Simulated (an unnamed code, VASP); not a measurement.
# Cs2MnTe2 at 2 levels of theory: results, times and hardware

The system is a crystal of composition Cs2MnTe2. A run at the r²SCAN+U level (10 atoms, 4×4×4 k mesh) finished in 1.7 h in VASP, with 1 MPI rank on an AMD EPYC (Zen 5).

Cell: 10 atoms, space group Ibam, edges of 9.292 Å, angles of 129.3°, 70.3° and 134.8°, 43.20 Å³ per atom. Single point with forces, stress and populations, run with VASP 6.6.1. Settings: plane waves to 550 eV with PAW (Cs_sv, Mn_pv, Te); a 4×4×4 k mesh; spin-polarised. r²SCAN+U (U = 3 eV on Mn) took 1.7 h with 1 MPI rank on an AMD EPYC (Zen 5). Result: gap 2.52 eV, pressure 1.2 GPa, largest force 0.234 eV/Å, net moment 10.00 μB.

The time of r²SCAN+U includes a first step with PBE, which took 24 min.

Another cell: 10 atoms, space group Ibam, edges of 7.139, 7.963 and 9.292 Å, angles of 115.4°, 112.6° and 90°, 43.20 Å³ per atom. Single point with forces, DOS, populations and fields on a grid, run with the unnamed code. Settings: plane waves to 420 eV with PAW; a 4×4×4 k mesh; spin-polarised; started from an earlier run. PBE result: gap 1.04 eV, largest force 0.141 eV/Å, net moment 10.00 μB.

Each step of the r²SCAN+U run was launched with `mpirun -np 1 vasp_std > vasp.out`.

Times are wall-clock times, each measured once on a shared host, where other jobs can slow it. Gaps are read on the k mesh, which can miss the band edges. Results belong to these settings; their convergence is not shown here.
